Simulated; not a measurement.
# How long does CCSD(T) take for CH8AlNSi?

CH8AlNSi (SMILES C[NH][AlH][SiH3]) has 12 atoms, and is taken here as neutral and with spin multiplicity 1. A run at the CCSD(T)/def2-TZVPP level (258 basis functions) finished in 64 s, on 4 threads of an Intel Xeon Platinum 8375C (Ice Lake). Every run below took under five minutes.

Neighbour distances include: Al–Si 2.45 Å, Al–N 1.77 Å, C–N 1.45 Å, Si–H 1.49 Å. Single points, run with an electronic-structure code. Hardware for each run: 4 threads of an Intel Xeon Platinum 8375C (Ice Lake).

| Method | Basis | Energy (hartree) | Correlation energy (hartree) | HOMO–LUMO gap (eV) | Dipole (D) | Wall time | Notes |
| --- | --- | --- | --- | --- | --- | --- | --- |
| LDA | def2-TZVPP (258 functions) | −626.57022 | – | 3.82 | – | 1.1 s |  |
| BLYP-D4 | def2-TZVPP (258 functions) | −629.62686 | – | 3.88 | – | 1.6 s |  |
| B97M-V | def2-TZVPP (258 functions) | −629.52199 | – | 4.19 | – | 7.0 s |  |
| r²SCAN-D4 | def2-TZVPP (258 functions) | −629.54761 | – | 4.29 | 1.67 | 3.5 s | also forces |
| HSE06-D4 | def2-TZVPP (258 functions) | −629.29208 | – | 5.06 | – | 2.5 s |  |
| PBE0-D4 | def2-TZVPP (258 functions) | −629.31129 | – | 5.83 | – | 3.6 s |  |
| r²SCANh-D4 | def2-TZVPP (258 functions) | −629.54007 | – | 5.02 | – | 4.5 s |  |
| B2PLYP | def2-TZVPP (258 functions) | −629.33422 | – | – | – | 6.0 s | 12 frozen orbitals |
| MP2 | def2-QZVPP (494 functions) | −628.55942 | −0.64154 | – | – | 15 s | 12 frozen orbitals |
| RPA@PBE | def2-TZVPP (258 functions) | −628.92377 | −1.07988 | – | – | 4.3 s | 12 frozen orbitals |
| CCSD(T) | def2-TZVPP (258 functions) | −628.57758 | −0.68063 | – | – | 64 s | 12 frozen orbitals |

At the same numerical settings on the same kind of machine, B2PLYP/def2-TZVPP took about 5.2 times as long as LDA/def2-TZVPP, RPA@PBE/def2-TZVPP about 3.7 times and CCSD(T)/def2-TZVPP about 55 times. No ratio to LDA/def2-TZVPP is drawn for r²SCAN-D4/def2-TZVPP or MP2/def2-QZVPP, since the runs differ in settings.

The CCSD(T)/def2-TZVPP run was launched with `dft run in.yaml --threads 4 --pin off --events-out ev --progress --plain --max-ram 10444MiB`.

Times are wall-clock times, each measured once on a host shared with other jobs, which makes it rough. The program was a development build of December 2026, and later builds may differ in speed. Unless noted, its times include a search for a lower state from other starts. Results belong to these settings; their convergence is not shown here.
